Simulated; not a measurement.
# What PBE and CCSDT(Q) cost for PtB

PtB has 2 atoms, and is taken here with a charge of +1 and with spin multiplicity 5, which need not be its ground state. A run at the CCSDT(Q)/def2-TZVPP level (87 basis functions) finished in 72 s, on one NVIDIA H100 GPU and 2 threads of an AMD EPYC 7R13 (Zen 3).

Neighbour distances: Pt–B 1.88 Å. Single points, computed with an electronic-structure code. Settings: def2-TZVPP (87 functions); unrestricted; core potential.

| Method | Energy (hartree) | Correlation energy (hartree) | Wall time | Hardware | Notes |
| --- | --- | --- | --- | --- | --- |
| PBE | −143.64107 | – | 19 s | 1 thread, AMD EPYC 7R13 (Zen 3) |  |
| r²SCAN | −143.68699 | – | 29 s | 1 thread, AMD EPYC 7R13 (Zen 3) |  |
| HF | −142.66971 | – | 4.6 s | 1 thread, AMD EPYC 7R13 (Zen 3) |  |
| B3LYP | −143.68170 | – | 5.5 s | 1 thread, AMD EPYC 7R13 (Zen 3) |  |
| PBE0 | −143.59921 | – | 5.5 s | 1 thread, AMD EPYC 7R13 (Zen 3) |  |
| ωB97M-V | −143.52834 | – | 21 s | 1 thread, AMD EPYC 7R13 (Zen 3) |  |
| B2PLYP | −143.40220 | – | 12 s | 1 thread, AMD EPYC 7R13 (Zen 3) | 5 frozen orbitals |
| RPA@PBE | −143.15646 | −0.51765 | 23 s | 1 thread, AMD EPYC 7R13 (Zen 3) | 5 frozen orbitals |
| CCSD(T) | −143.00774 | −0.33802 | 41 s | 1 × NVIDIA H100 + 2 threads, AMD EPYC 7R13 (Zen 3) | 5 frozen orbitals |
| CCSDT(Q) | −143.00871 | −0.33899 | 72 s | 1 × NVIDIA H100 + 2 threads, AMD EPYC 7R13 (Zen 3) | 5 frozen orbitals |

No ratio to PBE is drawn for the higher levels, because of different hardware or searches for a lower state. CCSDT(Q) lies 0.97 millihartree below CCSD(T).

The CCSDT(Q) run was launched with `dft run in.yaml --threads 2 --pin off --events-out ev --progress --plain --max-ram 24576MiB --backend cuda --devices 0, --max-vram 18GiB`.

Each time is the wall time of a single run on a host shared with other jobs, which makes it rough. Other jobs may have used the GPU too. The times of the program are those of a development build of December 2026. Unless noted, its times include a search for a lower state from other starts. The results hold for the settings shown, and need not be converged.
